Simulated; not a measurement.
# Timings for C2H4SSi: PBE, CCSD(T) and more

C2H4SSi has 8 atoms, and is taken here as neutral and with spin multiplicity 1. A run at the CCSD(T)/def2-TZVPP level (202 basis functions) finished in 47 s, on 2 threads of an Intel Xeon Platinum 8223CL. Every run below took under a minute.

Neighbour distances include: C–S 1.57 to 1.75 Å, Si–C 1.71 Å, S–H 1.39 Å, Si–H 1.47 to 1.48 Å. Single points, run with an electronic-structure code. Settings: def2-TZVPP (202 functions). Each one ran with 2 threads of an Intel Xeon Platinum 8223CL.

| Method | Energy (hartree) | Correlation energy (hartree) | HOMO–LUMO gap (eV) | Wall time | Notes |
| --- | --- | --- | --- | --- | --- |
| PBE-D4 | −765.67426 | – | – | 2.4 s |  |
| r²SCAN-D4 | −765.98606 | – | – | 3.8 s |  |
| B3LYP-D4 | −766.13684 | – | – | 3.6 s |  |
| PBE0-D4 | −765.72709 | – | 3.13 | 2.9 s |  |
| ωB97M-V | −765.99616 | – | – | 7.5 s |  |
| CCSD(T) | −764.98564 | −0.69899 | – | 47 s | 12 frozen orbitals |

On like hardware and at like settings, r²SCAN-D4 took about 1.6 times as long as PBE-D4, ωB97M-V about 3.1 times and CCSD(T) about 20 times.

The CCSD(T) run was launched with `dft run in.yaml --threads 2 --pin off --events-out ev --progress --plain --max-ram 4352MiB`.

Each time is the wall time of a single run on a host shared with other jobs, which makes it rough. The program was a development build of December 2026, and later builds may differ in speed. Unless noted, its times include a search for a lower state from other starts. Results belong to these settings; their convergence is not shown here.
